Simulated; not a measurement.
# GaNHS: results and run times by method

GaNHS has 4 atoms, and is taken here as neutral and with spin multiplicity 2. A run at the CCSDT(Q)/cc-pVDZ level (64 basis functions) finished in 4.6 min, on 1 thread of an Intel Xeon Platinum 8581C (Emerald Rapids). Every run below took under five minutes.

Neighbour distances: Ga–S 2.15 Å, Ga–N 1.96 Å, N–H 1.03 Å. Single points, run with an electronic-structure code. Settings: unrestricted. Each run used 1 thread of an Intel Xeon Platinum 8581C (Emerald Rapids).

| Method | Basis | Energy (hartree) | Correlation energy (hartree) | Wall time | Notes |
| --- | --- | --- | --- | --- | --- |
| PBE | cc-pVDZ (64 functions) | −2377.75160 | – | 18 s |  |
| r²SCAN | cc-pVDZ (64 functions) | −2378.20909 | – | 33 s |  |
| HF | cc-pVDZ (64 functions) | −2375.72166 | – | 12 s |  |
| B3LYP | cc-pVDZ (64 functions) | −2378.33623 | – | 17 s |  |
| PBE0 | cc-pVDZ (64 functions) | −2377.81505 | – | 20 s |  |
| ωB97M-V | cc-pVDZ (64 functions) | −2378.11708 | – | 63 s |  |
| B2PLYP | cc-pVDZ (64 functions) | −2377.65782 | – | 24 s | 20 frozen orbitals |
| MP2 | 6-31G (53 functions) | −2375.50814 | −0.14571 | 9.0 s | 20 frozen orbitals |
| RPA@PBE | cc-pVDZ (64 functions) | −2376.20640 | −0.56655 | 24 s | 20 frozen orbitals |
| CCSD(T) | cc-pVDZ (64 functions) | −2376.05876 | −0.33710 | 90 s | 20 frozen orbitals |
| CCSDT(Q) | cc-pVDZ (64 functions) | −2376.06596 | −0.34428 | 4.6 min | 20 frozen orbitals |

No ratio to PBE/cc-pVDZ is drawn for the higher levels, because of different settings or searches for a lower state. ⟨S²⟩ of the unrestricted determinant reaches 1.76, against 0.75 for a pure spin state. CCSDT(Q)/cc-pVDZ lies 7.20 millihartree below CCSD(T)/cc-pVDZ. The T1 diagnostic reaches 0.080, so coupled cluster is less dependable here than usual.

The CCSDT(Q)/cc-pVDZ run was launched with `dft run in.yaml --threads 1 --pin off --events-out ev --progress --plain --max-ram 2393MiB`.

Each time is the wall time of a single run on a host shared with other jobs, which makes it rough. The program was a development build of December 2026, and later builds may differ in speed. Unless noted, its times include a search for a lower state from other starts. Results belong to these settings; their convergence is not shown here.
